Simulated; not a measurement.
C4H11Si at 2 levels of theory: results, times and hardware

C4H11Si (SMILES CC[Si+](C)C) has 16 atoms, and is taken here with a charge of +1 and with spin multiplicity 3, which need not be its ground state. A run at the PBE0/def2-SVPD level (192 basis functions) finished in 17 s, on 2 threads of an Arm Neoverse V1. Every run below took under a minute.

Neighbour distances: Si–C 1.83 to 1.84 Å, C–C 1.53 Å, C–H 1.10 to 1.11 Å. Single point, run with an electronic-structure code. Settings: def2-SVPD (192 functions); unrestricted. PBE0 took 17 s on 2 threads of an Arm Neoverse V1. Result: energy −447.60186 hartree.

Another geometry was used too. Neighbour distances: Si–C 1.88 to 1.89 Å, C–C 1.54 Å, C–H 1.09 Å. Single point, run with an electronic-structure code. Settings: def2-SVP (129 functions); unrestricted; no search from other starts. r²SCAN-D4 took 5.7 s on 2 threads of an Arm Neoverse V1. Result: energy −447.79523 hartree.

The PBE0/def2-SVPD run was launched with:
    dft run input.yaml --threads 2 --pin off --max-ram 4350MiB --events-out events.jsonl --progress --plain --runs-dir runs

Each time is the wall time of a single run on a shared host, where other jobs can slow it. The program was a development build of December 2026, and later builds may differ in speed. Unless noted, its times include a search for a lower state from other starts. Results belong to these settings; their convergence is not shown here.
